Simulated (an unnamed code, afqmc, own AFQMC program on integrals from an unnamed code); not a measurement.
# C2H8AlClN at 9 levels of theory: results, times and hardware

C2H8AlClN has 13 atoms, and is taken here as neutral and with spin multiplicity 2. A run at the CCSD(T)/def2-TZVPP level (289 basis functions) finished in 19 s in the unnamed code, on one NVIDIA H100 GPU and 1 thread of an AMD EPYC 7R13 (Zen 3).

Neighbour distances include: Al–Cl 2.18 Å, Al–N 2.08 Å, Al–C 1.98 Å, C–N 1.47 Å. Single points, computed with the unnamed code. Settings: unrestricted. Each one ran with one NVIDIA H100 GPU and 1 thread of an AMD EPYC 7R13 (Zen 3).

| Method | Basis | Energy (hartree) | Correlation energy (hartree) | Wall time | Notes |
| --- | --- | --- | --- | --- | --- |
| PBE | def2-TZVP (215 functions) | −838.03446 | – | 8.5 s |  |
| r²SCAN | def2-TZVP (215 functions) | −838.41036 | – | 6.5 s |  |
| B3LYP | def2-TZVP (215 functions) | −838.59125 | – | 4.7 s |  |
| PBE0 | def2-TZVP (215 functions) | −838.11747 | – | 3.6 s |  |
| ωB97M-V | def2-TZVP (215 functions) | −838.42524 | – | 8.0 s |  |
| B2PLYP | def2-TZVP (215 functions) | −838.16734 | – | 4.6 s | 13 frozen orbitals |
| MP2 | def2-QZVPP (551 functions) | −837.33928 | −0.89982 | 11 s | 13 frozen orbitals |
| CCSD(T) | def2-TZVPP (289 functions) | −837.34207 | −0.92909 | 19 s | 13 frozen orbitals |

No ratio to PBE/def2-TZVP is drawn for the higher levels, because of different settings or searches for a lower state. A busy host probably lengthened the runs of MP2/def2-QZVPP and CCSD(T)/def2-TZVPP.

The geometry is the same as above. Single point, run with afqmc (an in-house AFQMC program). Settings: def2-SVP (118 functions); unrestricted; 31 correlated electrons; integrals made beforehand; AFQMC/CISD (phaseless, with the CISD trial state; statistical error 0.40 millihartree) on one NVIDIA H100 GPU and 2 threads of an AMD EPYC 7R13 (Zen 3). Result: energy −836.75716 hartree.

The CCSD(T)/def2-TZVPP run was launched with `dft run in.yaml --threads 1 --pin off --events-out ev --progress --plain --max-ram 24576MiB --backend cuda --devices 0, --max-vram 18GiB`.

Times are wall-clock times, each measured once on a host shared with other jobs, which makes it rough. Other jobs may have used the GPU too. The times of the unnamed code are those of a development build of December 2026. Unless noted, its times include a search for a lower state from other starts. The results hold for the settings shown, and need not be converged.
